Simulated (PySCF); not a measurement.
# C5H8BNO3Si at 2 levels of theory: results, times and hardware

C5H8BNO3Si (SMILES [O-][n+]1cc([SiH3])cc(B(O)O)c1) has 19 atoms, and is taken here as neutral and with spin multiplicity 1. A run at the PBE0/def2-SVP level (198 basis functions) finished in 16 s in PySCF, on 1 thread of an Arm Neoverse V1.

Neighbour distances include: Si–C 1.89 Å, N–O 1.26 Å, C–N 1.35 Å, B–O 1.35 Å. NMR calculation, computed with PySCF 2.14.0 (with in-house routines). Settings: 6-31G* (174 functions); density fitting. B97-2 took 29 s on 1 thread of an Arm Neoverse V1. Result: mean C shielding 67.4 ppm, mean H shielding 27.02 ppm, HOMO–LUMO gap 4.58 eV.

The geometry is the same as above. Single point, run with PySCF 2.14.0 (with in-house routines). Settings: def2-SVP (198 functions); density fitting. PBE0 took 16 s on 1 thread of an Arm Neoverse V1. Result: energy −789.01840 hartree, HOMO–LUMO gap 4.76 eV, dipole 6.06 D.

Times are wall-clock times, each measured once on a host shared with other jobs, which makes it rough. The results hold for the settings shown, and need not be converged.
